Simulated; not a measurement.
# Timings for In32O46: r²SCAN and HSE06

The system is a supercell of composition In32O46 with a charge of +1 per cell. A run at the HSE06 level (78 atoms, 1×1×1 shifted k mesh) needed 93 s, on one NVIDIA GB300 GPU and 8 threads of an Arm Neoverse V2. Every run below took under five minutes.

Cell: 78 atoms, edges of 10.161 Å, angles of 90°, 13.45 Å³ per atom. Single points with forces, populations and analysis of states, computed with an electronic-structure code. Settings: a 1×1×1 shifted k mesh; spin-polarised; symmetry off. Each run used one NVIDIA GB300 GPU and 8 threads of an Arm Neoverse V2.

| Method | Basis | Gap (eV) | Largest force (eV/Å) | Net moment (μB) | Wall time |
| --- | --- | --- | --- | --- | --- |
| r²SCAN | PAW, 500 eV | 0.09 | 0.122 | 0.98 | 11 s |
| HSE06 | PAW, 420 eV | 0.35 | 0.137 | 1.00 | 93 s |

No ratio is drawn from the two times, since the runs differ in settings. At one k point in this cell, the results of HSE06 may be off.

The HSE06 run was launched with `dft run in.yaml --threads 8 --pin off --max-ram 118750MiB --runs-dir r --events-out ev --progress --plain --backend cuda --devices 0,`.

Times are wall-clock times, each measured once on a host shared with other jobs, which makes it rough. Other jobs may have used the GPU too. The times of the program are those of a development build of December 2026. With spin, its times can include a search for a lower state. Gaps lie between the cell's highest filled and lowest empty level on the k mesh. Results belong to these settings; their convergence is not shown here.
